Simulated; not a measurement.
What PBE and CCSDT(Q) cost for BGeH2

BGeH2 has 4 atoms, and is taken here with a charge of +1 and with spin multiplicity 1. A run at the CCSDT(Q)/cc-pVTZ level (101 basis functions) finished in 2.3 s, on one NVIDIA H100 GPU and 2 threads of an AMD EPYC 7R13 (Zen 3).

Neighbour distances: B–Ge 2.00 Å, B–H 1.20 Å. Single points, computed with an electronic-structure code. Settings: cc-pVTZ (101 functions).

Method    Energy (hartree)  Correlation energy (hartree)  Wall time  Hardware                                            Notes
PBE       −2102.34367       –                             12 s       1 thread, AMD EPYC 7R13 (Zen 3)                     unrestricted
r²SCAN    −2102.67093       –                             17 s       1 thread, AMD EPYC 7R13 (Zen 3)                     unrestricted; also forces
HF        −2100.91918       –                             8.0 s      1 thread, AMD EPYC 7R13 (Zen 3)                     unrestricted
B3LYP     −2102.76458       –                             9.5 s      1 thread, AMD EPYC 7R13 (Zen 3)                     unrestricted
HSE06     −2102.40300       –                             7.5 s      1 thread, AMD EPYC 7R13 (Zen 3)                     unrestricted
r²SCAN0   −2102.65279       –                             17 s       1 thread, AMD EPYC 7R13 (Zen 3)                     unrestricted
B2PLYP    −2102.26976       –                             9.5 s      1 thread, AMD EPYC 7R13 (Zen 3)                     15 frozen orbitals; unrestricted
RPA@PBE   −2101.21193       −0.32560                      16 s       1 thread, AMD EPYC 7R13 (Zen 3)                     15 frozen orbitals; unrestricted
CCSD(T)   −2101.10574       −0.19232                      7.5 s      1 thread, AMD EPYC 7R13 (Zen 3)                     15 frozen orbitals; also forces
CCSDT(Q)  −2101.10684       −0.19343                      2.3 s      1 × NVIDIA H100 + 2 threads, AMD EPYC 7R13 (Zen 3)  15 frozen orbitals

No ratio to PBE is drawn for the higher levels, because of different hardware or settings or searches for a lower state. ⟨S²⟩ of the unrestricted determinant reaches 0.56, against 0.00 for a pure spin state. CCSDT(Q) lies 1.10 millihartree below CCSD(T).

The CCSDT(Q) run was launched with:
    dft run in.yaml --threads 2 --pin off --events-out ev --progress --plain --max-ram 15360MiB --backend cuda --devices 0, --max-vram 18GiB

Times are wall-clock times, each measured once on a shared host, where other jobs can slow it. Other jobs may have used the GPU too. The times of the program are those of a development build of December 2026. Unless noted, its times include a search for a lower state from other starts. The results hold for the settings shown, and need not be converged.
